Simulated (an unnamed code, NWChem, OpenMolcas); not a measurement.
# How long does CCSD(T) take for CH2NOP?

CH2NOP (SMILES O=C=NP) has 6 atoms, and is taken here as neutral and with spin multiplicity 1. A run at the CCSD(T)/def2-TZVPP level (163 basis functions) finished in 27 s in the unnamed code, on 2 threads of an Arm Neoverse V1.

Neighbour distances: P–N 1.70 Å, C–O 1.16 Å, C–N 1.20 Å, P–H 1.42 Å. Single points, run with the unnamed code. Each one ran with 2 threads of an Arm Neoverse V1.

| Method | Basis | Energy (hartree) | Correlation energy (hartree) | HOMO–LUMO gap (eV) | Dipole (D) | Wall time | Notes |
| --- | --- | --- | --- | --- | --- | --- | --- |
| LDA | def2-TZVPP (163 functions) | −508.13597 | – | 4.86 | – | 0.85 s |  |
| revPBE-D4 | def2-TZVPP (163 functions) | −510.62765 | – | 4.98 | – | 1.4 s |  |
| B97M-V | def2-TZVPP (163 functions) | −510.60382 | – | 5.53 | – | 7.5 s |  |
| r²SCAN-D4 | def2-TZVPP (163 functions) | −510.60985 | – | 5.46 | 2.10 | 3.6 s | also forces |
| HSE06-D4 | def2-TZVPP (163 functions) | −510.39166 | – | 6.31 | – | 2.1 s |  |
| LC-ωPBE | def2-TZVPP (163 functions) | −510.50107 | – | 12.04 | – | 1.8 s |  |
| PBE0-D4 | def2-TZVPP (163 functions) | −510.40659 | – | 7.09 | – | 1.9 s |  |
| PBE-QIDH | def2-TZVPP (163 functions) | −510.28664 | – | – | – | 3.5 s | 8 frozen orbitals |
| MP2 | def2-QZVPP (301 functions) | −509.96253 | −0.77130 | – | – | 9.5 s | 8 frozen orbitals |
| RPA@PBE | def2-TZVPP (163 functions) | −510.25578 | −1.13598 | – | – | 3.2 s | 8 frozen orbitals |
| CCSD(T) | def2-TZVPP (163 functions) | −509.94196 | −0.76807 | – | – | 27 s | 8 frozen orbitals |

On like hardware and at like settings, PBE-QIDH/def2-TZVPP took about 2.4 times as long as revPBE-D4/def2-TZVPP, RPA@PBE/def2-TZVPP about 2.2 times and CCSD(T)/def2-TZVPP about 19 times. No ratio to revPBE-D4/def2-TZVPP is drawn for r²SCAN-D4/def2-TZVPP or MP2/def2-QZVPP, since the runs differ in settings.

Neighbour distances: P–N 1.70 Å, C–O 1.16 Å, C–N 1.20 Å, P–H 1.42 Å. Single points, computed with OpenMolcas 26.06. Each run used 1 thread of an Arm Neoverse V1.

| Method | Basis | Energy (hartree) | Correlation energy (hartree) | HOMO–LUMO gap (eV) | Dipole (D) | Notes |
| --- | --- | --- | --- | --- | --- | --- |
| PBE | def2-TZVP (142 functions) | −510.38069 | – | 4.94 | 2.08 | also forces |
| HF | def2-SVP (70 functions) | −508.84899 | – | 14.18 | 2.55 | also forces |
| PBE0 | def2-SVP (70 functions) | −510.08623 | – | 7.44 | 2.28 | also forces |
| CCSD(T) | pcseg-0 (44 functions) | −508.50993 | −0.41032 | – | – | 8 frozen orbitals; RICD fitting |

The geometry is the same as just above. Single points, run with NWChem 7.3.0. Hardware for each run: 1 thread of an AMD EPYC 9R45 (Zen 5).

| Method | Basis | Energy (hartree) | Correlation energy (hartree) | Dipole (D) | Notes |
| --- | --- | --- | --- | --- | --- |
| B97-D | 6-31+G* (80 functions) | −510.51128 | – | 2.36 |  |
| PBE0-D3(0) | cc-pVDZ | −510.32904 | – | – |  |
| MP2 | STO-3G (26 functions) | −503.25217 | −0.23286 | – | 8 frozen orbitals |

No ratio to B97-D/6-31+G* is drawn for PBE0-D3(0)/cc-pVDZ or MP2/STO-3G, since the runs differ in settings.

Neighbour distances at the start: P–N 1.72 Å, C–O 1.18 Å, C–N 1.22 Å, P–H 1.45 Å. Geometry optimisations, computed with the unnamed code. Settings: def2-TZVP (142 functions).

| Method | Energy (hartree) | Dipole (D) | Wall time | Hardware |
| --- | --- | --- | --- | --- |
| r²SCAN-D4 | −510.60923 | 2.10 | 29 s | 1 thread, Intel Xeon 6975P-C (Granite Rapids) |
| PBE0-D4 | −510.40602 | 2.19 | 23 s | 2 threads, Arm Neoverse V1 |

No ratio is drawn from the two times, since the runs differ in hardware and settings.

The CCSD(T)/def2-TZVPP run was launched with `dft run in.yaml --threads 2 --pin off --events-out ev --progress --plain --max-ram 4352MiB`.

Times are wall-clock times, each measured once on a shared host, where other jobs can slow it. The unnamed code was a development build of December 2026, and later builds may differ in speed. Unless noted, its times include a search for a lower state from other starts. The results hold for the settings shown, and need not be converged.
